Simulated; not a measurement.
# How long does PBE0 take for ZrNH3F4?

ZrNH3F4 has 9 atoms, and is taken here as neutral and with spin multiplicity 1. A geometry optimisation at the PBE0/def2-SVP level (116 basis functions) finished in 19 s, on 2 threads of an Intel Xeon 6975P-C (Granite Rapids).

Neighbour distances at the start: Zr–F 1.89 to 1.95 Å, N–H 1.02 to 1.04 Å. No bond of normal length joins ZrF4 and NH3, which come within 2.13 Å. Geometry optimisation, computed with an electronic-structure code. Settings: def2-SVP (116 functions); core potential. PBE0 took 19 s on 2 threads of an Intel Xeon 6975P-C (Granite Rapids). Result: energy −502.54849 hartree, dipole 5.71 D.

Neighbour distances at the start: Zr–F 1.91 to 1.96 Å, N–H 1.03 to 1.04 Å. No bond of normal length joins ZrF4 and NH3, which come within 2.13 Å. Geometry optimisation, run with an electronic-structure code. Settings: def2-SVP (116 functions); core potential. PBE-D4 took 13 s on 4 threads of an Arm Neoverse V1. Result: energy −502.58585 hartree, dipole 5.59 D.

The PBE0 run was launched with `dft run input.yaml --threads 2 --pin off --max-ram 3072MiB --backend cpu --events-out ev --progress --plain --runs-dir out`.

Times are wall-clock times, each measured once on a shared host, where other jobs can slow it. The times of the program are those of a development build of December 2026. Unless noted, its times include a search for a lower state from other starts. Results belong to these settings; their convergence is not shown here.
